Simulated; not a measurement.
C4H6N2OSe: results and run times by method

C4H6N2OSe (SMILES COc1n[se]cc1N) has 14 atoms, and is taken here as neutral and with spin multiplicity 1. A run at the CCSD(T)/def2-SVP level (160 basis functions) finished in 68 s, on 4 threads of an Arm Neoverse V2. Every run below took under five minutes.

Neighbour distances include: N–Se 1.82 Å, C–Se 1.87 Å, C–O 1.35 to 1.42 Å, C–N 1.30 to 1.38 Å. Single points, run with an electronic-structure code. Hardware for each run: 4 threads of an Arm Neoverse V2.

Method   Basis                       Energy (hartree)  Correlation energy (hartree)  Wall time  Notes
MP2      def2-TZVPP (349 functions)  −2740.22543       −1.56306                      13 s       16 frozen orbitals
CCSD(T)  def2-SVP (160 functions)    −2739.33226       −1.36423                      68 s       16 frozen orbitals

No cost ratio is given, since the runs differ in settings.

Another geometry was used too. Neighbour distances include: N–Se 1.78 Å, C–Se 1.86 Å, C–O 1.34 to 1.41 Å, C–N 1.30 to 1.38 Å. Single point, run with an electronic-structure code. Settings: def2-SVP (160 functions); no search from other starts. r²SCAN-D4 took 2.4 s on 4 threads of an Arm Neoverse V2. Result: energy −2741.55628 hartree.

The CCSD(T)/def2-SVP run was launched with:
    dft run input.yaml --threads 4 --pin off --max-ram 7830MiB --events-out events.jsonl --progress --plain --runs-dir runs

Each time is the wall time of a single run on a shared host, where other jobs can slow it. The program was a development build of December 2026, and later builds may differ in speed. Unless noted, its times include a search for a lower state from other starts. The results hold for the settings shown, and need not be converged.
